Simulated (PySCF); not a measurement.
Timings for C3H5OSi: HF, B2PLYP and more

C3H5OSi (SMILES [C]#C[SiH2]OC) has 10 atoms, and is taken here as neutral and with spin multiplicity 4, which need not be its ground state. A run at the B2PLYP/6-31G* level (84 basis functions) took 2.3 min in PySCF, on 1 thread of an Arm Neoverse V2.

Neighbour distances include: Si–O 1.63 Å, Si–C 1.83 Å, C–O 1.41 Å, C–C 1.21 Å. Single points, run with PySCF 2.14.0. Settings: unrestricted. Each one ran with 1 thread of an Arm Neoverse V2.

Method   Basis                  Energy (hartree)  Dipole (D)  Wall time  Notes
HF       3-21G (59 functions)   −477.42486        1.90        1.1 s
B3LYP    6-31G* (84 functions)  −481.68478        1.46        80 s
ωB97M-V  6-31G* (84 functions)  −481.56125        1.57        12 min
B2PLYP   6-31G* (84 functions)  −481.32228        –           2.3 min    9 frozen orbitals

At the same numerical settings on the same kind of machine, B2PLYP/6-31G* took about 1.7 times as long as B3LYP/6-31G*.

The B2PLYP/6-31G* run was launched with:
    OMP_NUM_THREADS=1 python calc.py

Each time is the wall time of a single run on a shared host, where other jobs can slow it. The results hold for the settings shown, and need not be converged.
